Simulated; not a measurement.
# CH4GaSi at 2 levels of theory: results, times and hardware

CH4GaSi has 7 atoms, and is taken here with a charge of +1 and with spin multiplicity 1. A run at the CCSD(T)/def2-TZVP level (140 basis functions) took 14 s, on 1 thread of an Intel Xeon 6975P-C (Granite Rapids).

Neighbour distances: Si–C 1.85 Å, Si–H 1.51 Å, C–H 1.10 to 1.11 Å. No bond of normal length joins CH4Si and Ga, which come within 2.93 Å. Single points, computed with an electronic-structure code. Each run used 1 thread of an Intel Xeon 6975P-C (Granite Rapids).
- PBE0 (def2-TZVPD, 170 functions; also forces): 4.5 s; energy −2254.16488 hartree, HOMO–LUMO gap 3.46 eV
- CCSD(T) (def2-TZVP, 140 functions; 15 frozen orbitals): 14 s; energy −2252.64788 hartree, correlation energy −0.50357 hartree

No ratio is drawn from the two times, since the runs differ in settings.

The CCSD(T)/def2-TZVP run was launched with `dft run input.yaml --threads 1 --pin off --max-ram 2610MiB --events-out events.jsonl --progress --plain --runs-dir runs`.

Each time is the wall time of a single run on a host shared with other jobs, which makes it rough. The times of the program are those of a development build of December 2026. Unless noted, its times include a search for a lower state from other starts. Results belong to these settings; their convergence is not shown here.
